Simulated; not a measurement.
C2H7NOS at 8 levels of theory: results, times and hardware

C2H7NOS (SMILES NCSCO) has 12 atoms, and is taken here as neutral and with spin multiplicity 1. A run at the CCSD(T)/def2-TZVPP level (264 basis functions) needed 3.8 min, on 4 threads of an Arm Neoverse V1.

Neighbour distances include: C–S 1.80 to 1.84 Å, C–O 1.40 Å, C–N 1.43 Å, O–H 0.96 Å. Single points, computed with an electronic-structure code. Hardware for each run: 4 threads of an Arm Neoverse V1.

Method     Basis                       Energy (hartree)  Correlation energy (hartree)  HOMO–LUMO gap (eV)  Dipole (D)  Wall time  Notes
PBE-D4     def2-TZVPP (264 functions)  −608.26627        –                             4.96                0.80        2.7 s      also forces
r²SCAN-D4  def2-TZVPP (264 functions)  −608.53880        –                             5.59                0.77        5.0 s      also forces
B3LYP-D4   def2-TZVPP (264 functions)  −608.71712        –                             6.62                0.89        4.8 s      also forces
PBE0-D4    def2-TZVPP (264 functions)  −608.31074        –                             7.14                –           3.2 s
ωB97X-V    def2-TZVPP (264 functions)  −608.55517        –                             11.58               –           8.0 s
B2PLYP     def2-TZVPP (264 functions)  −608.38522        –                             –                   –           6.0 s      9 frozen orbitals
MP2        def2-QZVPP (508 functions)  −607.81048        −1.05404                      –                   –           25 s       9 frozen orbitals
CCSD(T)    def2-TZVPP (264 functions)  −607.79998        −1.06505                      –                   –           3.8 min    9 frozen orbitals

With matching settings and hardware, r²SCAN-D4/def2-TZVPP took about 1.8 times as long as PBE-D4/def2-TZVPP, and B3LYP-D4/def2-TZVPP about 1.8 times. No ratio to PBE-D4/def2-TZVPP is drawn for the other higher levels, since the runs differ in settings.

The CCSD(T)/def2-TZVPP run was launched with:
    dft run in.yaml --threads 4 --pin off --events-out ev --progress --plain --max-ram 10444MiB

Times are wall-clock times, each measured once on a shared host, where other jobs can slow it. The times of the program are those of a development build of December 2026. Unless noted, its times include a search for a lower state from other starts. Results belong to these settings; their convergence is not shown here.
